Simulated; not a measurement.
# How long does r²SCAN take for GaSiH2Cl2?

GaSiH2Cl2 has 6 atoms, and is taken here with a charge of +1 and with spin multiplicity 1. A run at the r²SCAN-D4/def2-SVP level (96 basis functions) took 3.6 s, on 1 thread of an Arm Neoverse V1. Every run below took under ten seconds.

Neighbour distances include: Ga–Cl 2.53 to 2.74 Å, Ga–Si 2.78 Å, Si–Cl 2.11 Å, Cl–H 1.27 Å. Single points, run with an electronic-structure code. Each one ran with 1 thread of an Arm Neoverse V1.
- r²SCAN-D4 (def2-SVP, 96 functions; no search from other starts): 3.6 s; energy −3134.96530 hartree, HOMO–LUMO gap 2.42 eV
- HF (STO-3G, 47 functions): 2.4 s; energy −3096.55104 hartree

No cost ratio is given, since the runs differ in settings.

The r²SCAN-D4/def2-SVP run was launched with `dft run input.yaml --threads 1 --pin off --max-ram 2610MiB --events-out events.jsonl --progress --plain --runs-dir runs`.

Times are wall-clock times, each measured once on a shared host, where other jobs can slow it. The times of the program are those of a development build of December 2026. Unless noted, its times include a search for a lower state from other starts. Results belong to these settings; their convergence is not shown here.
